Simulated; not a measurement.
# C4H9ClMg at 2 levels of theory: results, times and hardware

C4H9ClMg (SMILES C[C](C)(C)[Mg][Cl]) has 15 atoms, and is taken here as neutral and with spin multiplicity 1. A run at the r²SCAN-D4/def2-SVP level (137 basis functions) took 3.3 s, on 2 threads of an Arm Neoverse V1. Every run below took under ten seconds.

Neighbour distances: Mg–Cl 2.18 Å, Mg–C 2.09 Å, C–C 1.52 Å, C–H 1.09 to 1.10 Å. Single points, computed with an electronic-structure code. Each one ran with 2 threads of an Arm Neoverse V1.

| Method | Basis | Energy (hartree) | Wall time | Notes |
| --- | --- | --- | --- | --- |
| r²SCAN-D4 | def2-SVP (137 functions) | −817.70133 | 3.3 s | no search from other starts |
| HF | STO-3G (47 functions) | −806.69810 | 0.26 s |  |

No ratio is drawn from the two times, since the runs differ in settings.

The r²SCAN-D4/def2-SVP run was launched with `dft run input.yaml --threads 2 --pin off --max-ram 4350MiB --events-out events.jsonl --progress --plain --runs-dir runs`.

Each time is the wall time of a single run on a shared host, where other jobs can slow it. The program was a development build of December 2026, and later builds may differ in speed. Unless noted, its times include a search for a lower state from other starts. The results hold for the settings shown, and need not be converged.
